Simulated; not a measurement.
# The cost of calculations on Cu6

Cu6 has 6 atoms, and is taken here as neutral and with spin multiplicity 5, which need not be its ground state. A run at the PBE0-D4/def2-SVP level (186 basis functions) finished in 25 s, on 4 threads of an Arm Neoverse V1, building on an earlier run. Every run below took under a minute.

Neighbour distances: Cu–Cu 2.30 to 2.42 Å. Single points, run with an electronic-structure code. Settings: unrestricted; no search from other starts. Each one ran with 4 threads of an Arm Neoverse V1.

| Method | Basis | Energy (hartree) | Wall time | Notes |
| --- | --- | --- | --- | --- |
| PBE-D4 | def2-SVP (186 functions) | −9840.29997 | 12 s | started from an earlier run |
| r²SCAN-D4 | def2-SVP (186 functions) | −9841.70209 | 29 s | started from an earlier run |
| HF | STO-3G (108 functions) | −9723.43066 | 40 s |  |
| PBE0-D4 | def2-SVP (186 functions) | −9840.27673 | 25 s | started from an earlier run |
| r²SCAN0-D4 | def2-SVP (186 functions) | −9841.36857 | 43 s | started from an earlier run |

No ratio to PBE-D4/def2-SVP is drawn for r²SCAN-D4/def2-SVP, PBE0-D4/def2-SVP or r²SCAN0-D4/def2-SVP, because of a start from an earlier run. ⟨S²⟩ of the unrestricted determinant reaches 12.70, against 6.00 for a pure spin state.

The PBE0-D4/def2-SVP run was launched with `dft run in.yaml --threads 4 --pin off --events-out ev --progress --plain --max-ram 4787MiB`.

Each time is the wall time of a single run on a shared host, where other jobs can slow it. The program was a development build of December 2026, and later builds may differ in speed. Results belong to these settings; their convergence is not shown here.
